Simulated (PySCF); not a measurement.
Timings for LaH4O2: revPBE, B3LYP and more

LaH4O2 has 7 atoms, and is taken here with a charge of +3 and with spin multiplicity 1. A run at the B3LYP level (81 basis functions) took 2.0 s in PySCF, on 2 threads of an AMD EPYC 9R45 (Zen 5), building on an earlier run. Every run below took under ten seconds.

Neighbour distances: La–O 2.36 to 2.37 Å, O–H 0.99 Å. Single points with forces, run with PySCF 2.14.0. Settings: La lcecp-1-SVP with ECP46, O def2-SVP, H def2-SVP (81 functions); density fitting; started from an earlier run. Each run used 2 threads of an AMD EPYC 9R45 (Zen 5).

Method  Energy (hartree)  HOMO–LUMO gap (eV)  Wall time
revPBE  −183.16708        5.03                2.3 s
M06-L   −183.16416        5.89                2.9 s
B3LYP   −183.18546        7.08                2.0 s
ωB97X   −183.14598        12.56               2.4 s

No ratio to revPBE is drawn for M06-L, B3LYP or ωB97X, because of a start from an earlier run.

The B3LYP run was launched with:
    OMP_NUM_THREADS=2 python run.py

Times are wall-clock times, each measured once on a shared host, where other jobs can slow it. The results hold for the settings shown, and need not be converged.
